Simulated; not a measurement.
# CuN2H3: results and run times by method

CuN2H3 (SMILES N=[NH+][CuH-]) has 6 atoms, and is taken here as neutral and with spin multiplicity 1. A run at the CCSD(T)/def2-TZVP level (125 basis functions) took 1.7 min, on 1 thread of an AMD EPYC (Zen 3).

Neighbour distances: Cu–N 1.92 Å, N–N 1.24 Å, Cu–H 1.51 Å, N–H 1.03 to 1.04 Å. Single points, run with an electronic-structure code. Hardware for each run: 1 thread of an AMD EPYC (Zen 3).

| Method | Basis | Energy (hartree) | Correlation energy (hartree) | HOMO–LUMO gap (eV) | Dipole (D) | Wall time | Notes |
| --- | --- | --- | --- | --- | --- | --- | --- |
| PBE0 | def2-TZVPD (149 functions) | −1751.44394 | – | 3.27 | 4.32 | 13 s | also forces |
| CCSD(T) | def2-TZVP (125 functions) | −1750.60950 | −1.07440 | – | – | 1.7 min | 7 frozen orbitals |

No cost ratio is given, since the runs differ in settings.

Another geometry was used too. Neighbour distances: Cu–N 1.85 Å, N–N 1.25 Å, Cu–H 1.48 Å, N–H 1.03 to 1.05 Å. Single point, computed with an electronic-structure code. Settings: def2-SVP (74 functions); no search from other starts. r²SCAN-D4 took 7.2 s on 1 thread of an AMD EPYC (Zen 3). Result: energy −1751.35241 hartree.

A busy host probably lengthened the run of r²SCAN-D4.

The CCSD(T)/def2-TZVP run was launched with `dft run input.yaml --threads 1 --pin off --max-ram 2610MiB --events-out events.jsonl --progress --plain --runs-dir runs`.

Each time is the wall time of a single run on a shared host, where other jobs can slow it. The program was a development build of December 2026, and later builds may differ in speed. Unless noted, its times include a search for a lower state from other starts. Results belong to these settings; their convergence is not shown here.
